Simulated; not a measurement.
# Pb3Se2F2: results and run times by method

Pb3Se2F2 has 7 atoms, and is taken here with a charge of −1 and with spin multiplicity 2. A run at the PBE0-D4/def2-TZVPD level (362 basis functions) took 2.6 min, on 4 threads of an Intel Xeon Platinum 8259CL (Cascade Lake). Every run below took under five minutes.

Neighbour distances: Pb–Pb 3.47 Å, Pb–Se 2.84 to 2.92 Å, Pb–F 2.24 to 2.42 Å. Single points, run with an electronic-structure code. Settings: def2-TZVPD (362 functions); unrestricted; no search from other starts; core potential. Each one ran with 4 threads of an Intel Xeon Platinum 8259CL (Cascade Lake).
- BLYP-D4 (started from an earlier run): 60 s; energy −5581.90768 hartree
- PBE-D4 (started from an earlier run): 58 s; energy −5581.09693 hartree
- PBE0-D4: 2.6 min; energy −5581.12786 hartree

No ratio to PBE-D4 is drawn for PBE0-D4, since the runs differ in settings. The highest filled level lies above zero in at least one run, where the extra charge is then held only by the finite basis.

The PBE0-D4 run was launched with `dft run in.yaml --threads 4 --pin off --events-out ev --progress --plain --max-ram 8704MiB`.

Each time is the wall time of a single run on a shared host, where other jobs can slow it. The program was a development build of December 2026, and later builds may differ in speed. Results belong to these settings; their convergence is not shown here.
